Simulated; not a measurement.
# Nb3N3 at 3 levels of theory: results, times and hardware

Nb3N3 has 6 atoms, and is taken here with a charge of +1 and with spin multiplicity 2. A run at the PBE0-D4/def2-TZVP level (213 basis functions) took 15 s, on 4 threads of an Arm Neoverse V2. Every run below took under a minute.

Neighbour distances: Nb–Nb 2.27 to 2.69 Å, Nb–N 1.86 to 2.15 Å, N–N 1.13 Å. Single points, run with an electronic-structure code. Settings: def2-TZVP (213 functions); unrestricted; no search from other starts; core potential. Each run used 4 threads of an Arm Neoverse V2.
- PBE-D4 (started from an earlier run): 7.0 s; energy −334.95222 hartree
- r²SCAN-D4 (started from an earlier run): 14 s; energy −335.02455 hartree
- PBE0-D4: 15 s; energy −334.78614 hartree

No ratio to PBE-D4 is drawn for r²SCAN-D4 or PBE0-D4, because of different settings or a start from an earlier run.

The PBE0-D4 run was launched with `dft run in.yaml --threads 4 --pin off --events-out ev --progress --plain --max-ram 4787MiB`.

Times are wall-clock times, each measured once on a shared host, where other jobs can slow it. The times of the program are those of a development build of December 2026. The results hold for the settings shown, and need not be converged.
